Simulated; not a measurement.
CrNi2 at 2 levels of theory: results, times and hardware

The system is a crystal of composition CrNi2. A run at the r²SCAN level (3 atoms, 20×20×20 k mesh) needed 73 s, on 1 thread of an Intel Xeon Platinum 8581C (Emerald Rapids).

Cell: 3 atoms, space group Immm, edges of 4.258 Å, angles of 146.6°, 131° and 60.6°, 10.60 Å³ per atom. Single points with forces and stress, computed with an electronic-structure code. Settings: a 20×20×20 k mesh; no spin polarisation. Each one ran with 1 thread of an Intel Xeon Platinum 8581C (Emerald Rapids).

Method  Basis        Gap (eV)  Pressure (GPa)  Largest force (eV/Å)  Wall time  Notes
PBE     PAW, 420 eV  none      7.9             0.049                 45 s       also populations and fields on a grid
r²SCAN  PAW, 500 eV  none      −0.6            0.041                 73 s

No ratio is drawn from the two times, since the runs differ in settings.

The r²SCAN run was launched with:
    dft run input.yaml --threads 1 --pin off --max-ram 2560MiB --backend cpu --events-out ev --progress --plain --runs-dir out

Each time is the wall time of a single run on a host shared with other jobs, which makes it rough. The program was a development build of December 2026, and later builds may differ in speed. The results hold for the settings shown, and need not be converged.
